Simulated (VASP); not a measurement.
# The cost of calculations on BN

The system is a periodic cell of composition BN. A run at the r²SCAN level (24 atoms, 4×4×2 k mesh) needed 12 min in VASP, with 1 MPI rank on an Intel Xeon 6975P-C (Granite Rapids).

Cell: 24 atoms, space group P1, edges of 5.105, 5.105 and 7.657 Å, angles of 60°, 5.88 Å³ per atom. Single point with forces and stress, computed with VASP 6.6.1. Settings: plane waves to 520 eV with PAW (B, N); a 4×4×2 k mesh; no spin polarisation. PBEsol took 4.9 min with 1 MPI rank on an Intel Xeon 6975P-C (Granite Rapids). Result: gap 4.01 eV, pressure 1.3 GPa, largest force 4.095 eV/Å.

The forces show that the atoms are well away from equilibrium. A busy host probably lengthened the run of PBEsol.

Cell: 24 atoms, space group P1, edges of 5.105, 5.105 and 7.657 Å, angles of 60°, 5.88 Å³ per atom. Its atoms' positions may differ from those above. Single point with forces and stress, run with VASP 6.6.1. Settings: plane waves to 520 eV with PAW (B, N); a 4×4×2 k mesh; no spin polarisation. r²SCAN took 12 min with 1 MPI rank on an Intel Xeon 6975P-C (Granite Rapids). Result: gap 4.79 eV, pressure 2.0 GPa, largest force 2.367 eV/Å.

The forces show that the atoms are well away from equilibrium. The time of r²SCAN includes a first step with PBE, which took 3.6 min. A busy host probably lengthened the run of r²SCAN.

Each step of the r²SCAN run was launched with `mpirun -np 1 vasp_std > vasp.out`.

Times are wall-clock times, each measured once on a shared host, where other jobs can slow it. Gaps are read on the k mesh, which can miss the band edges. Results belong to these settings; their convergence is not shown here.
